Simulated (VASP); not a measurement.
# MgO (Fm-3m) in VASP: elastic constants with LDA

Aim: the elastic constants of MgO with LDA.

All numbers are computed with VASP 6.6.1; they aren't measurements. Logs are shortened: lines on timing, memory, paths and dates and some standing lists are left out, and cuts for length are marked.

## (1) The cell of the first run

The structure is cubic, space group Fm-3m (No. 225). The conventional cell has a = 4.155 Å, b = 4.155 Å, c = 4.155 Å, α = 90.00°, β = 90.00°, γ = 90.00°. Mg (site symmetry m-3m) has 6 O at 2.08 Å within 2.8 Å. Within 2.8 Å of O (site symmetry m-3m) lie 6 Mg at 2.08 Å.

## (2) Elastic constants, LDA

Contents of INCAR:

```
PREC = Accurate ; ENCUT = 600
EDIFF = 1E-8 ; ISMEAR = 0
SIGMA = 0.02 ; LREAL = F
LASPH = T ; NELM = 100
ALGO = Normal ; ISIF = 3
LWAVE = F ; LCHARG = F
GGA = CA ; NBANDS = 11
IBRION = 6 ; NFREE = 2
POTIM = 0.015 ; NSW = 1
```

Contents of KPOINTS:

```
Automatic mesh
0
Gamma
  8 8 8
```

Contents of POSCAR:

```
MgO
1.0
    0.0000000000      2.0774258105      2.0774258105
    2.0774258105      0.0000000000      2.0774258105
    2.0774258105      2.0774258105      0.0000000000
Mg O
1 1
Direct
    0.0000000000      0.0000000000      0.0000000000
    0.5000000000      0.5000000000      0.5000000000
```

Potentials or basis: VASP PAW LDA potentials, release 64 (Mg, O).

Run with:

```console
$ cat potpaw_LDA.64/Mg/POTCAR potpaw_LDA.64/O/POTCAR > POTCAR
$ mpirun -np 1 vasp_std > vasp.out
```

OUTCAR:

```text
PREC = Accurate
   ENCUT = 600
   EDIFF = 1E-8
   ISMEAR = 0
   LREAL = F
   LASPH = T
   NELM = 100
   ISIF = 3
   GGA = CA
   IBRION = 6
   NFREE = 2
   POTIM = 0.015
   NSW = 1

 ion  position               nearest neighbor table
   1  0.000  0.000  0.000-   2 2.08   2 2.08   2 2.08   2 2.08   2 2.08   2 2.08
   2  0.500  0.500  0.500-   1 2.08   1 2.08   1 2.08   1 2.08   1 2.08   1 2.08

  LATTYP: Found a face centered cubic cell.
 ALAT       =     4.1548516210

  Lattice vectors:

 A1 = (   0.0000000000,   2.0774258105,   2.0774258105)
 A2 = (   2.0774258105,   0.0000000000,   2.0774258105)
 A3 = (   2.0774258105,   2.0774258105,   0.0000000000)

Analysis of symmetry for initial positions (statically):
=====================================================================
 Subroutine PRICEL returns:
 Original cell was already a primitive cell.

 Routine SETGRP: Setting up the symmetry group for a
 face centered cubic supercell.

 Subroutine GETGRP returns: Found 48 space group operations
 (whereof 48 operations were pure point group operations)
 out of a pool of 48 trial point group operations.

The static configuration has the point symmetry O_h .

Analysis of symmetry for dynamics (positions and initial velocities):
=====================================================================
 Subroutine PRICEL returns:
 Original cell was already a primitive cell.

 Routine SETGRP: Setting up the symmetry group for a
 face centered cubic supercell.

 Subroutine GETGRP returns: Found 48 space group operations
 (whereof 48 operations were pure point group operations)
 out of a pool of 48 trial point group operations.

The dynamic configuration has the point symmetry O_h .

 Subroutine INISYM returns: Found 48 space group operations
 (whereof 48 operations are pure point group operations),
 and found     1 'primitive' translations

----------------------------------------------------------------------------------------

                                     Primitive cell

  volume of cell :      17.9311

  direct lattice vectors                    reciprocal lattice vectors
     0.000000000  2.077425810  2.077425810    -0.240682482  0.240682482  0.240682482
     2.077425810  0.000000000  2.077425810     0.240682482 -0.240682482  0.240682482
     2.077425810  2.077425810  0.000000000     0.240682482  0.240682482 -0.240682482

  length of vectors
     2.937923756  2.937923756  2.937923756     0.416874287  0.416874287  0.416874287

  position of ions in fractional coordinates (direct lattice)
     0.000000000  0.000000000  0.000000000
     0.500000000  0.500000000  0.500000000

  ion indices of the primitive-cell ions
   primitive index   ion index
                 1           1
                 2           2

----------------------------------------------------------------------------------------

 KPOINTS: Automatic mesh

Automatic generation of k-mesh.
 Grid dimensions read from file:
 generate k-points for:    8    8    8

 Generating k-lattice:

  Cartesian coordinates                     Fractional coordinates (reciprocal lattice)
    -0.030085310  0.030085310  0.030085310     0.125000000  0.000000000  0.000000000
     0.030085310 -0.030085310  0.030085310     0.000000000  0.125000000  0.000000000
     0.030085310  0.030085310 -0.030085310     0.000000000  0.000000000  0.125000000
[... 111 lines left out ...]
  Direction    XX          YY          ZZ          XY          YZ          ZX
  --------------------------------------------------------------------------------------
  -------------------------------------------------------------------------------------
  Total       -0.1589691     -0.1589691     -0.1589691      0.0000000     -0.0000000      0.0000000
  in kB      -14.2041943    -14.2041943    -14.2041943      0.0000000     -0.0000000      0.0000000
  external PRESSURE =     -14.2041943 kB  Pullay stress =       0.0000000 kB
[... 89 lines left out ...]
  FREE ENERGIE OF THE ION-ELECTRON SYSTEM (eV)
  ---------------------------------------------------
  free  energy   TOTEN  =       -13.4465663519 eV

  energy  without entropy=      -13.4465663519  energy(sigma->0) =      -13.44656635

[... ionic steps 4 to 14 ...]

--------------------------------------- Ionic step       15  -------------------------------------------

 number of electron       8.0000000 magnetization

------------------------ aborting loop because EDIFF is reached ----------------------------------------
[... 67 lines left out ...]
--------------------------------------- Ionic step       17  -------------------------------------------

 number of electron       8.0000000 magnetization

 Free energy of the ion-electron system (eV)
  ---------------------------------------------------
  ext. energy  EPLUGINS =         0.00000000
  ---------------------------------------------------
  free energy    TOTEN  =       -13.44792191 eV

  energy without entropy =      -13.44792191  energy(sigma->0) =      -13.44792191

 E-fermi :   3.3932     XC(G=0): -11.7910

 val. band max:        3.1963637158   @ k =   0.0000   0.0000   0.0000
 cond. band min:       8.2647707550   @ k =   0.0000   0.0000   0.0000
 fundamental gap:      5.0684070393
 Fermi energy:         3.3931585643

 k-point     1 :       0.0000    0.0000    0.0000
  band No.  band energies     occupation
      1     -14.0249      2.00000
      2       3.1961      2.00000
      3       3.1964      2.00000
      4       3.1964      2.00000
      5       8.2648      0.00000
      6      18.9474      0.00000
      7      18.9479      0.00000
      8      18.9479      0.00000
      9      23.0796      0.00000
     10      24.7752      0.00000
     11      24.7759      0.00000
[... 309 lines left out ...]
 k-point    24 :      -0.3750    0.2500    0.1250
  band No.  band energies     occupation
      1     -12.3945      2.00000
      2      -1.0417      2.00000
      3       1.1303      2.00000
      4       2.1334      2.00000
      5      12.9866      0.00000
      6      15.5780      0.00000
      7      16.8383      0.00000
      8      20.2863      0.00000
      9      23.9333      0.00000
     10      25.4823      0.00000
     11      29.6408      0.00000

 [... further k-points ...]

------------------------ aborting loop because EDIFF is reached ----------------------------------------

  FORCE on cell =-STRESS in cart. coord.  units (eV):
  Direction    XX          YY          ZZ          XY          YZ          ZX
  --------------------------------------------------------------------------------------
  -------------------------------------------------------------------------------------
  Total       -0.1484425     -0.1588402     -0.1588402      0.0000000      0.0000000      0.0000000
  in kB      -13.2636269    -14.1926820    -14.1926820      0.0000000      0.0000000      0.0000000
  external PRESSURE =     -13.8829969 kB  Pullay stress =       0.0000000 kB
[... 17 lines left out ...]
  FREE ENERGIE OF THE ION-ELECTRON SYSTEM (eV)
  ---------------------------------------------------
  free  energy   TOTEN  =       -13.4479219100 eV

  energy  without entropy=      -13.4479219100  energy(sigma->0) =      -13.44792191

 INTERNAL STRAIN TENSORS FROM STRAINED CELLS
 ============================================

 INTERNAL STRAIN TENSOR FOR ION    1 for displacements in x,y,z  (eV/Angst):
          X           Y           Z          XY          YZ          ZX
  --------------------------------------------------------------------------------
  x    -0.00000    -0.00000     0.00000     0.00000     0.00000    -0.00000
  y    -0.00000     0.00000    -0.00000    -0.00000     0.00000    -0.00000
  z     0.00000     0.00000    -0.00000    -0.00000     0.00000    -0.00000

 INTERNAL STRAIN TENSORS FROM DISPLACED ATOMS
 ============================================

 INTERNAL STRAIN TENSOR FOR ION    1 for displacements in x,y,z  (eV/Angst):
          X           Y           Z          XY          YZ          ZX
  --------------------------------------------------------------------------------
  x     0.00000     0.00000     0.00000     0.00000     0.00000     0.00000
  y     0.00000     0.00000     0.00000     0.00000     0.00000     0.00000
  z     0.00000     0.00000     0.00000     0.00000     0.00000     0.00000

 INTERNAL STRAIN TENSOR FOR ION    2 for displacements in x,y,z  (eV/Angst):
          X           Y           Z          XY          YZ          ZX
  --------------------------------------------------------------------------------
  x     0.00000     0.00000     0.00000     0.00000     0.00000     0.00000
  y     0.00000     0.00000     0.00000     0.00000     0.00000     0.00000
  z     0.00000     0.00000     0.00000     0.00000     0.00000     0.00000

 Eigenvectors and eigenvalues of the dynamical matrix
 ----------------------------------------------------

   1 f  =   12.523946 THz    78.690272 2PiTHz  417.753862 cm-1    51.794854 meV
             X         Y         Z           dx          dy          dz
      0.000000  0.000000  0.000000     0.000000    0.630074    0.000000
      2.077426  2.077426  2.077426     0.000000   -0.776535    0.000000
[... 21 lines left out ...]
   6 f/i=    0.000254 THz     0.001594 2PiTHz    0.008464 cm-1     0.001049 meV
             X         Y         Z           dx          dy          dz
      0.000000  0.000000  0.000000     0.000000    0.000000    0.776535
      2.077426  2.077426  2.077426     0.000000    0.000000    0.630074

--------------------------------------------------------------------------------------------------------

 ELASTIC MODULI CONTR FROM IONIC RELAXATION (kBar)
 Direction    XX          YY          ZZ          XY          YZ          ZX
 --------------------------------------------------------------------------------
 XX           0.0000      0.0000      0.0000      0.0000      0.0000      0.0000
 YY           0.0000      0.0000      0.0000      0.0000      0.0000      0.0000
 ZZ           0.0000      0.0000      0.0000      0.0000      0.0000      0.0000
 XY           0.0000      0.0000      0.0000      0.0000      0.0000      0.0000
 YZ           0.0000      0.0000      0.0000      0.0000      0.0000      0.0000
 ZX           0.0000      0.0000      0.0000      0.0000      0.0000      0.0000
 --------------------------------------------------------------------------------

 TOTAL ELASTIC MODULI (kBar)
 Direction    XX          YY          ZZ          XY          YZ          ZX
 --------------------------------------------------------------------------------
 XX        3321.5830    957.7303    957.7303      0.0000      0.0000     -0.0000
 YY         957.7303   3321.5830    957.7303     -0.0000      0.0000     -0.0000
 ZZ         957.7303    957.7303   3321.5830      0.0000      0.0000      0.0000
 XY           0.0000     -0.0000      0.0000   1551.7705      0.0000     -0.0000
 YZ           0.0000      0.0000      0.0000      0.0000   1551.7705      0.0000
 ZX          -0.0000     -0.0000      0.0000     -0.0000      0.0000   1551.7705
 --------------------------------------------------------------------------------
```

Run time: 2.7 min. Hardware: 1 thread of AMD EPYC 7R13 (Zen 3), shared host; peak memory 0.16 GiB.

What came out:

- Elastic constants C11, C12, C44: 331, 94, 155 GPa
- Voigt bulk modulus: 173 GPa
- Highest phonon frequency at Γ, LO-TO splitting left out: 418 cm⁻¹

Phonon frequencies in cm⁻¹ (negative: imaginary):
```tsv
q point	frequencies
(0.000, 0.000, 0.000)	0 0 0 418 418 418
```

Elastic tensor in Voigt notation (GPa, in the Cartesian axes of the cell as first typed):
```
331  94  94   0   0   0
 94 331  94   0   0   0
 94  94 331   0   0   0
  0   0   0 155   0   0
  0   0   0   0 155   0
  0   0   0   0   0 155
```

Clamped-ion elastic tensor (GPa):
```
331  94  94   0   0   0
 94 331  94   0   0   0
 94  94 331   0   0   0
  0   0   0 155   0   0
  0   0   0   0 155   0
  0   0   0   0   0 155
```

Note on the elastic constants: the cell is under a tension of 1.4 GPa (a pressure of −1.4 GPa), the mean of the first three numbers on the first "in kB" line of OUTCAR. VASP's IBRION = 6 tables leave the pressure out of the nine constants of the upper-left block (C11, C12, …, C33). This is a convention, and it matters only for a stressed cell: the moduli and the test of stability need the slopes of stress against strain, which include it. So 1.4 GPa was taken from those nine, and the others, such as C44, are unchanged. That makes C11 331 GPa in place of 332, and the Voigt bulk modulus 173 GPa in place of 175. The table in the OUTCAR excerpt is as VASP printed it.

Caveat: the cell is under stress, which shifts elastic constants.
